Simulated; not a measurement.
# How long does CCSD(T) take for Ga2H2Cl2F2?

Ga2H2Cl2F2 has 8 atoms, and is taken here as neutral and with spin multiplicity 1. A run at the CCSD(T)/def2-SVP level (138 basis functions) took 51 s, on 4 threads of an Intel Xeon at 2.5 GHz. Every run below took under a minute.

Neighbour distances: Ga–Ga 2.97 Å, Ga–Cl 2.12 Å, Ga–F 1.93 Å, Ga–H 1.54 Å. Single points, run with an electronic-structure code. Each run used 4 threads of an Intel Xeon at 2.5 GHz.

| Method | Basis | Energy (hartree) | Correlation energy (hartree) | HOMO–LUMO gap (eV) | Dipole (D) | Wall time | Notes |
| --- | --- | --- | --- | --- | --- | --- | --- |
| LDA | def2-TZVPP (270 functions) | −4961.05881 | – | 5.82 | – | 9.6 s |  |
| BLYP-D4 | def2-TZVPP (270 functions) | −4971.49008 | – | 5.83 | – | 18 s |  |
| B97M-V | def2-TZVPP (270 functions) | −4970.32049 | – | 6.63 | – | 25 s |  |
| r²SCAN-D4 | def2-TZVPP (270 functions) | −4971.20975 | – | 6.71 | 2.83 | 23 s | also forces |
| HSE06-D4 | def2-TZVPP (270 functions) | −4970.34349 | – | 7.54 | – | 23 s |  |
| PBE0-D4 | def2-TZVPP (270 functions) | −4970.36838 | – | 8.31 | – | 22 s |  |
| ωB97X-V | def2-TZVPP (270 functions) | −4970.80864 | – | 12.68 | – | 30 s |  |
| B2PLYP | def2-TZVPP (270 functions) | −4970.27367 | – | – | – | 29 s | 30 frozen orbitals |
| MP2 | def2-TZVPP (270 functions) | −4967.24837 | −1.32987 | – | – | 23 s | 30 frozen orbitals |
| RPA@PBE | def2-TZVPP (270 functions) | −4967.85567 | −2.05527 | – | – | 15 s | 30 frozen orbitals |
| CCSD(T) | def2-SVP (138 functions) | −4965.95968 | −1.10097 | – | – | 51 s | 30 frozen orbitals |

At the same numerical settings on the same kind of machine, B2PLYP/def2-TZVPP took about 1.2 times as long as B97M-V/def2-TZVPP, MP2/def2-TZVPP about as long and RPA@PBE/def2-TZVPP about 0.60 times. A ratio under one can come from fewer iterations or a quieter host. No ratio to B97M-V/def2-TZVPP is drawn for CCSD(T)/def2-SVP, since the runs differ in settings.

The CCSD(T)/def2-SVP run was launched with `dft run in.yaml --threads 4 --pin off --events-out ev --progress --plain --max-ram 10444MiB`.

Times are wall-clock times, each measured once on a host shared with other jobs, which makes it rough. The times of the program are those of a development build of December 2026. Unless noted, its times include a search for a lower state from other starts. Results belong to these settings; their convergence is not shown here.
